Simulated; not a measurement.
# CH4ISi: results and run times by method

CH4ISi (SMILES [SiH2]CI) has 7 atoms, and is taken here as neutral and with spin multiplicity 2. A run at the CCSD(T)/def2-SVP level (78 basis functions) took 6.9 s, on 1 thread of an AMD EPYC 9R45 (Zen 5).

Neighbour distances: C–I 2.18 Å, Si–C 1.89 Å, Si–H 1.49 to 1.50 Å, C–H 1.10 Å. Single points, computed with an electronic-structure code. Settings: unrestricted; core potential. Each run used 1 thread of an AMD EPYC 9R45 (Zen 5).

| Method | Basis | Energy (hartree) | Correlation energy (hartree) | Wall time | Notes |
| --- | --- | --- | --- | --- | --- |
| MP2 | def2-TZVPP (179 functions) | −626.55062 | −0.77881 | 3.0 s | 10 frozen orbitals |
| CCSD(T) | def2-SVP (78 functions) | −626.01081 | −0.39669 | 6.9 s | 10 frozen orbitals |

No cost ratio is given, since the runs differ in settings.

Another geometry was used too. Neighbour distances: C–I 2.17 Å, Si–C 1.91 Å, Si–H 1.46 Å, C–H 1.09 Å. Single point, run with an electronic-structure code. Settings: def2-SVP (78 functions); unrestricted; no search from other starts; core potential. r²SCAN-D4 took 1.2 s on 1 thread of an AMD EPYC 9R45 (Zen 5). Result: energy −627.58947 hartree.

The CCSD(T)/def2-SVP run was launched with `dft run input.yaml --threads 1 --pin off --max-ram 2610MiB --events-out events.jsonl --progress --plain --runs-dir runs`.

Each time is the wall time of a single run on a shared host, where other jobs can slow it. The times of the program are those of a development build of December 2026. Unless noted, its times include a search for a lower state from other starts. The results hold for the settings shown, and need not be converged.
